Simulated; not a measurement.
What PBE and PBE0 cost for C21H15N3

C21H15N3 has 39 atoms, and is taken here with a charge of −1 and with spin multiplicity 2. A run at the PBE0-D4/def2-TZVP level (834 basis functions) took 19 s, on one NVIDIA H100 GPU and 2 threads of an AMD EPYC 7R13 (Zen 3). Every run below took under a minute.

Neighbour distances: C–N 1.18 to 1.47 Å, C–C 1.40 to 1.54 Å, C–H 1.10 Å. Single points, run with an electronic-structure code. Settings: unrestricted; no search from other starts; density fitting. Each run used one NVIDIA H100 GPU and 2 threads of an AMD EPYC 7R13 (Zen 3).

Method   Basis                       Energy (hartree)  Wall time  Notes
PBE-D4   def2-TZVP (834 functions)   −972.66798        17 s       started from an earlier run
revPBE   def2-TZVPP (954 functions)  −973.56163        21 s       also forces
PBE0-D4  def2-TZVP (834 functions)   −972.70279        19 s

No ratio to PBE-D4/def2-TZVP is drawn for PBE0-D4/def2-TZVP, since the runs differ in settings. The highest filled level lies above zero in at least one run, where the extra charge is then held only by the finite basis.

The PBE0-D4/def2-TZVP run was launched with:
    dft run in.yaml --threads 2 --pin off --events-out ev --progress --plain --max-ram 32768MiB --backend cuda --devices 0, --max-vram 18GiB

Times are wall-clock times, each measured once on a host shared with other jobs, which makes it rough. Other jobs may have used the GPU too. The program was a development build of December 2026, and later builds may differ in speed. The results hold for the settings shown, and need not be converged.
